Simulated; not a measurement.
Timings for C8H11BrS: PBE, PBE0 and more

C8H11BrS has 21 atoms, and is taken here with a charge of +1 and with spin multiplicity 2. A run at the PBE0-D4/def2-TZVP level (399 basis functions) took 74 s, on 4 threads of an Arm Neoverse V2. Every run below took under five minutes.

Neighbour distances: C–S 1.82 to 1.88 Å, C–C 1.40 to 1.41 Å, C–H 1.10 to 1.11 Å. No bond of normal length joins C8H11S and Br, which come within 2.59 Å. Single points, run with an electronic-structure code. Settings: def2-TZVP (399 functions); unrestricted; no search from other starts. Hardware for each run: 4 threads of an Arm Neoverse V2.

Method    Energy (hartree)  Wall time  Notes
PBE-D4    −3282.68006       48 s       started from an earlier run
BHLYP-D4  −3283.44336       66 s       started from an earlier run
PBE0-D4   −3282.83133       74 s

No ratio to PBE-D4 is drawn for BHLYP-D4 or PBE0-D4, because of different settings or a start from an earlier run.

The PBE0-D4 run was launched with:
    dft run in.yaml --threads 4 --pin off --events-out ev --progress --plain --max-ram 6963MiB

Times are wall-clock times, each measured once on a shared host, where other jobs can slow it. The times of the program are those of a development build of December 2026. Results belong to these settings; their convergence is not shown here.
